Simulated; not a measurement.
# Timings for Al3Sb3: PBE, PBE0 and more

Al3Sb3 has 6 atoms, and is taken here as neutral and with spin multiplicity 3, which need not be its ground state. A run at the PBE0-D4/def2-TZVP level (261 basis functions) finished in 35 s, on 4 threads of an Arm Neoverse V1.

Neighbour distances: Sb–Sb 2.87 Å, Al–Sb 2.64 to 3.06 Å, Al–Al 2.69 Å. Single points, computed with an electronic-structure code. Settings: def2-TZVP (261 functions); unrestricted; no search from other starts; core potential. Hardware for each run: 4 threads of an Arm Neoverse V1.

| Method | Energy (hartree) | Wall time | Notes |
| --- | --- | --- | --- |
| PBE-D4 | −1447.81203 | 11 s | started from an earlier run |
| r²SCAN-D4 | −1448.40248 | 28 s | started from an earlier run |
| PBE0-D4 | −1447.89929 | 35 s |  |

No ratio to PBE-D4 is drawn for r²SCAN-D4 or PBE0-D4, because of different settings or a start from an earlier run.

The PBE0-D4 run was launched with `dft run in.yaml --threads 4 --pin off --events-out ev --progress --plain --max-ram 4787MiB`.

Times are wall-clock times, each measured once on a shared host, where other jobs can slow it. The times of the program are those of a development build of December 2026. Results belong to these settings; their convergence is not shown here.
